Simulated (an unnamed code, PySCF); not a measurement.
C6H5Cl2N: results and run times by method

C6H5Cl2N (SMILES CC(=C=CC#N)C(Cl)Cl) has 14 atoms, and is taken here as neutral and with spin multiplicity 1. A run at the CCSD(T)/def2-SVP level (159 basis functions) finished in 61 s in the unnamed code, on 4 threads of an Arm Neoverse V1.

Neighbour distances: C–Cl 1.78 to 1.80 Å, C–N 1.15 Å, C–C 1.30 to 1.50 Å, C–H 1.08 to 1.09 Å. TDDFT calculations with polarisability, computed with PySCF 2.14.0 (with in-house routines). Settings: density fitting. Each run used 1 thread of an Arm Neoverse V1.

Method  Basis                      Lowest singlet excitation (eV)  HOMO–LUMO gap (eV)  Notes
KT3     pcSseg-0 (99 functions)    4.92                            4.78                1 singlet and 2 triplets
PBE0    def2-SVPD (234 functions)  5.10                            6.70                6 singlets and 2 triplets

Another geometry was used too. Neighbour distances: C–Cl 1.80 to 1.81 Å, C–N 1.17 Å, C–C 1.32 to 1.51 Å, C–H 1.10 to 1.11 Å. Single points, run with the unnamed code. Each one ran with 4 threads of an Arm Neoverse V1.

Method   Basis                       Energy (hartree)  Correlation energy (hartree)  Wall time  Notes
MP2      def2-TZVPP (371 functions)  −1205.13327       −1.51933                      18 s       17 frozen orbitals
CCSD(T)  def2-SVP (159 functions)    −1204.30364       −1.32635                      61 s       17 frozen orbitals

No ratio is drawn from the two times, since the runs differ in settings.

Another geometry was used too. Neighbour distances: C–Cl 1.79 Å, C–N 1.15 Å, C–C 1.30 to 1.50 Å, C–H 1.08 to 1.09 Å. Single point, computed with the unnamed code. Settings: def2-SVP (159 functions); no search from other starts. r²SCAN-D4 took 2.7 s on 4 threads of an Arm Neoverse V1. Result: energy −1205.99244 hartree.

The CCSD(T)/def2-SVP run was launched with:
    dft run input.yaml --threads 4 --pin off --max-ram 7830MiB --events-out events.jsonl --progress --plain --runs-dir runs

Times are wall-clock times, each measured once on a shared host, where other jobs can slow it. The unnamed code was a development build of December 2026, and later builds may differ in speed. Unless noted, its times include a search for a lower state from other starts. The results hold for the settings shown, and need not be converged.
